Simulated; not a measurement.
# What PBEsol and HSE06 cost for MoSi47C48

The system is a supercell of composition MoSi47C48 with a charge of +1 per cell. A run at the HSE06 level (96 atoms, 1×1×1 shifted k mesh) finished in 22 min, on 7 threads of an Arm Neoverse V2.

Cell: 96 atoms, edges of 9.234, 10.663 and 10.076 Å, angles of 90°, 10.33 Å³ per atom. Single point with forces, populations and analysis of states, computed with an electronic-structure code. Settings: plane waves to 420 eV with PAW; a 1×1×1 shifted k mesh; spin-polarised; symmetry off. HSE06 took 22 min on 7 threads of an Arm Neoverse V2. Result: largest force 0.091 eV/Å.

At one k point in this cell, the results of HSE06 may be off.

Starting cell: 96 atoms, edges of 9.234, 10.663 and 10.076 Å, angles of 90°, 10.33 Å³ per atom. Its atoms' positions may differ from those above. Relaxation of the atoms, computed with an electronic-structure code. Further output: populations. Settings: plane waves to 420 eV with PAW; a 1×1×1 shifted k mesh; spin-polarised; symmetry off. PBEsol took 3.4 min on 7 threads of an Arm Neoverse V2. Result: gap 0.10 eV, net moment 1.00 μB.

Times are wall-clock times, each measured once on a shared host, where other jobs can slow it. The program was a development build of December 2026, and later builds may differ in speed. With spin, its times can include a search for a lower state. Gaps lie between the cell's highest filled and lowest empty level on the k mesh. Results belong to these settings; their convergence is not shown here.
